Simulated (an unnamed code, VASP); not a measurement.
# Rb3AlF6 at 2 levels of theory: results, times and hardware

The system is a crystal of composition Rb3AlF6. A relaxation of cell and atoms at the r²SCAN+rVV10 level (10 atoms, 6×6×6 k mesh) took 62 s in the unnamed code, on 4 threads of an Arm Neoverse V1.

Starting cell: 10 atoms, space group I4/mmm, edges of 6.408 Å, angles of 121.5°, 121.5° and 87.5°, 18.18 Å³ per atom. Relaxation of cell and atoms, computed with the unnamed code. Settings: plane waves to 500 eV with PAW; a 6×6×6 k mesh; no spin polarisation. r²SCAN+rVV10 took 62 s on 4 threads of an Arm Neoverse V1. Result: relaxed volume 17.56 Å³/atom, gap 6.41 eV.

The cell is the same as at the start above. Single point with forces and stress, computed with VASP 6.6.1. Settings: plane waves to 600 eV with PAW (Al, F, Rb_sv); a 6×6×6 k mesh; no spin polarisation; PBEsol. Result: gap 5.57 eV, pressure −0.1 GPa, largest force 0.035 eV/Å.

The r²SCAN+rVV10 run was launched with `dft run input.yaml --threads 4 --pin off --max-ram 4608MiB --backend cpu --events-out ev --progress --plain --runs-dir out`.

Each time is the wall time of a single run on a shared host, where other jobs can slow it. The times of the unnamed code are those of a development build of December 2026. Gaps are read on the k mesh, which can miss the band edges. The results hold for the settings shown, and need not be converged.
